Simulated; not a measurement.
# Sc7As: results and run times by method

The system is a crystal of composition Sc7As. A run at the r²SCAN level (8 atoms, 8×8×4 k mesh) took 4.8 min, on 1 thread of an Intel Xeon at 2.7 GHz. Every run below took under ten minutes.

Cell: 8 atoms, space group P4/mmm, edges of 4.391, 4.391 and 9.362 Å, angles of 90°, 22.56 Å³ per atom. Single points with forces, stress and populations, computed with an electronic-structure code. Settings: an 8×8×4 k mesh; spin-polarised. Each one ran with 1 thread of an Intel Xeon at 2.7 GHz.

| Method | Basis | Gap (eV) | Pressure (GPa) | Largest force (eV/Å) | Net moment (μB) | Wall time | Notes |
| --- | --- | --- | --- | --- | --- | --- | --- |
| PBE | PAW, 420 eV | none | 0.0 | 0.003 | 1.61 | 6.1 min | also bands on a path, DOS and Bader charges |
| r²SCAN | PAW, 500 eV | none | 0.7 | 0.076 | 4.62 | 4.8 min |  |

No cost ratio is given, since the runs differ in settings.

The r²SCAN run was launched with `dft run input.yaml --threads 1 --pin off --max-ram 2560MiB --backend cpu --events-out ev --progress --plain --runs-dir out`.

Times are wall-clock times, each measured once on a host shared with other jobs, which makes it rough. The times of the program are those of a development build of December 2026. With spin, its times can include a search for a lower state. Some runs may not have reached the lowest state. The results hold for the settings shown, and need not be converged.
